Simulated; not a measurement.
# GaH2Br: results and run times by method

GaH2Br has 4 atoms, and is taken here as neutral and with spin multiplicity 3, which need not be its ground state. A run at the PBE0-D4/def2-TZVP level (108 basis functions) needed 1.6 s, on 4 threads of an Arm Neoverse V2. Every run below took under ten seconds.

Neighbour distances: Ga–Br 2.31 Å, Ga–H 1.57 Å. Single points, run with an electronic-structure code. Settings: def2-TZVP (108 functions); unrestricted; no search from other starts. Each run used 4 threads of an Arm Neoverse V2.
- PBE-D4 (started from an earlier run): 1.0 s; energy −4499.40956 hartree
- r²SCAN-D4 (started from an earlier run): 2.7 s; energy −4500.06245 hartree
- PBE0-D4: 1.6 s; energy −4499.52888 hartree

No ratio to PBE-D4 is drawn for r²SCAN-D4 or PBE0-D4, because of different settings or a start from an earlier run.

The PBE0-D4 run was launched with `dft run in.yaml --threads 4 --pin off --events-out ev --progress --plain --max-ram 3916MiB`.

Each time is the wall time of a single run on a host shared with other jobs, which makes it rough. The times of the program are those of a development build of December 2026. The results hold for the settings shown, and need not be converged.
